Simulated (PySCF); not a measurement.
# The cost of calculations on C2N2PbS2

C2N2PbS2 has 7 atoms, and is taken here with a charge of +2 and with spin multiplicity 1. A run at the ωB97X level (118 basis functions) needed 11 s in PySCF, on 2 threads of an Arm Neoverse V1, building on an earlier run. Every run below took under a minute.

Neighbour distances: Pb–N 2.38 Å, C–S 1.52 Å, N–N 1.40 Å, C–N 1.26 Å. Single points with forces, computed with PySCF 2.14.0. Settings: Pb def2-SVP with ECP60, N def2-SVP, C def2-SVP, S def2-SVP (118 functions); density fitting; started from an earlier run. Each run used 2 threads of an Arm Neoverse V1.

| Method | Energy (hartree) | HOMO–LUMO gap (eV) | Wall time |
| --- | --- | --- | --- |
| BLYP | −1173.82069 | 1.08 | 7.4 s |
| ωB97X | −1173.81348 | 6.92 | 11 s |

No ratio is drawn from the two times, because of a start from an earlier run.

The ωB97X run was launched with `OMP_NUM_THREADS=2 python run.py`.

Times are wall-clock times, each measured once on a shared host, where other jobs can slow it. Results belong to these settings; their convergence is not shown here.
